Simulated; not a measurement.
# GeNH4Cl3 at 2 levels of theory: results, times and hardware

GeNH4Cl3 has 9 atoms, and is taken here as neutral and with spin multiplicity 1. A geometry optimisation at the PBE0/def2-SVP level (120 basis functions) finished in 3.5 min, on 4 threads of an Arm Neoverse N1. Every run below took under five minutes.

Neighbour distances at the start: Ge–Cl 2.14 Å, Ge–N 1.87 Å, N–H 1.02 Å, H–H 0.70 Å. No bond of normal length joins GeNH2Cl3 and H2, which come within 2.07 Å. Geometry optimisation, run with an electronic-structure code. Settings: def2-SVP (120 functions); unrestricted. PBE0 took 3.5 min on 4 threads of an Arm Neoverse N1. Result: energy −3513.36303 hartree, dipole 2.58 D.

Neighbour distances at the start: Ge–Cl 2.16 to 2.17 Å, Ge–N 1.88 Å, N–H 1.03 Å, H–H 0.72 Å. No bond of normal length joins GeNH2Cl3 and H2, which come within 1.93 Å. Geometry optimisation, computed with an electronic-structure code. Settings: def2-SVP (120 functions). PBE-D4 took 37 s on 4 threads of an Arm Neoverse V1. Result: energy −3513.19662 hartree, dipole 2.51 D.

The PBE0 run was launched with `dft run input.yaml --threads 4 --pin off --max-ram 5120MiB --backend cpu --events-out ev --progress --plain --runs-dir out`.

Times are wall-clock times, each measured once on a host shared with other jobs, which makes it rough. The program was a development build of December 2026, and later builds may differ in speed. Unless noted, its times include a search for a lower state from other starts. Results belong to these settings; their convergence is not shown here.
